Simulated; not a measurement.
# What PBEsol and HSE06 cost for Ga3Al13O24

The system is a periodic cell of composition Ga3Al13O24. A run at the HSE06 level (160 atoms, 1×1×1 k mesh) finished in 51 s, on one NVIDIA GB200 GPU and 8 threads of an Arm Neoverse V2. Every run below took under a minute.

Cell: 160 atoms, space group P1, edges of 11.914, 11.768 and 11.328 Å, angles of 90°, 104° and 90°, 9.63 Å³ per atom. Single point with forces, populations and analysis of states, run with an electronic-structure code. Settings: plane waves to 420 eV with PAW; a 1×1×1 k mesh; no spin polarisation. HSE06 took 51 s on one NVIDIA GB200 GPU and 8 threads of an Arm Neoverse V2. Result: gap 5.83 eV, largest force 0.203 eV/Å.

Starting cell: 160 atoms, space group P1, edges of 11.901, 11.774 and 11.337 Å, angles of 90°, 104° and 90°, 9.63 Å³ per atom. Relaxation of the atoms and part of the cell, computed with an electronic-structure code. Further output: populations. Settings: plane waves to 420 eV with PAW; a 1×1×1 shifted k mesh; no spin polarisation. PBEsol took 7.0 s on one NVIDIA GB200 GPU and 8 threads of an Arm Neoverse V2. Result: relaxed volume 9.63 Å³/atom, gap 5.19 eV.

The HSE06 run was launched with `dft run in.yaml --threads 8 --pin off --max-ram 118750MiB --runs-dir r --events-out ev --progress --plain --backend cuda --devices 0, --max-vram 170GiB`.

Times are wall-clock times, each measured once on a shared host, where other jobs can slow it. Other jobs may have used the GPU too. The program was a development build of December 2026, and later builds may differ in speed. Gaps are read on the k mesh, which can miss the band edges. The results hold for the settings shown, and need not be converged.
